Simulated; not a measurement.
# SnN2H4F2 at 2 levels of theory: results, times and hardware

SnN2H4F2 (SMILES N[NH][SnH]([F])[F]) has 9 atoms, and is taken here as neutral and with spin multiplicity 3, which need not be its ground state. A run at the CCSD(T)/def2-SVP level (102 basis functions) took 64 s, on 2 threads of an Arm Neoverse V1. Every run below took under five minutes.

Neighbour distances include: Sn–F 1.96 to 2.00 Å, Sn–N 2.41 Å, N–N 1.31 Å, Sn–H 1.81 Å. Single points, computed with an electronic-structure code. Settings: unrestricted; core potential. Each one ran with 2 threads of an Arm Neoverse V1.
- MP2 (def2-TZVPP, 230 functions; 8 frozen orbitals): 12 s; energy −524.79978 hartree, correlation energy −1.22213 hartree
- CCSD(T) (def2-SVP, 102 functions; 8 frozen orbitals): 64 s; energy −524.03006 hartree, correlation energy −0.85321 hartree

No cost ratio is given, since the runs differ in settings.

The CCSD(T)/def2-SVP run was launched with `dft run input.yaml --threads 2 --pin off --max-ram 5220MiB --events-out events.jsonl --progress --plain --runs-dir runs`.

Each time is the wall time of a single run on a host shared with other jobs, which makes it rough. The program was a development build of December 2026, and later builds may differ in speed. Unless noted, its times include a search for a lower state from other starts. The results hold for the settings shown, and need not be converged.
